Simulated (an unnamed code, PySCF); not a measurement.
# C6H8FP: results and run times by method

C6H8FP (SMILES FC=PC1=CCCC1) has 16 atoms, and is taken here as neutral and with spin multiplicity 1. An NMR calculation at the PBE0/pcSseg-1 level (183 basis functions) finished in PySCF, on 1 thread of an Arm Neoverse V2.

Neighbour distances: C–P 1.67 to 1.81 Å, C–F 1.34 Å, C–C 1.33 to 1.54 Å, C–H 1.08 to 1.09 Å. Single points, run with the unnamed code. Each run used 4 threads of an Arm Neoverse V1.

| Method | Basis | Energy (hartree) | Wall time | Notes |
| --- | --- | --- | --- | --- |
| r²SCAN-D4 | def2-SVP (156 functions) | −674.02589 | 2.4 s | no search from other starts |
| HF | STO-3G (52 functions) | −663.98924 | 0.24 s |  |

No ratio is drawn from the two times, since the runs differ in settings.

Another geometry was used too. Neighbour distances: C–P 1.68 to 1.80 Å, C–F 1.35 Å, C–C 1.34 to 1.54 Å, C–H 1.08 to 1.09 Å. NMR calculation with field gradients, run with PySCF 2.14.0 (with in-house routines). Settings: pcSseg-1 (183 functions); density fitting; PBE0. Result: mean C shielding 81.4 ppm, mean H shielding 27.82 ppm, HOMO–LUMO gap 5.00 eV.

The r²SCAN-D4/def2-SVP run was launched with `dft run input.yaml --threads 4 --pin off --max-ram 7830MiB --events-out events.jsonl --progress --plain --runs-dir runs`.

Each time is the wall time of a single run on a shared host, where other jobs can slow it. The times of the unnamed code are those of a development build of December 2026. Unless noted, its times include a search for a lower state from other starts. Results belong to these settings; their convergence is not shown here.
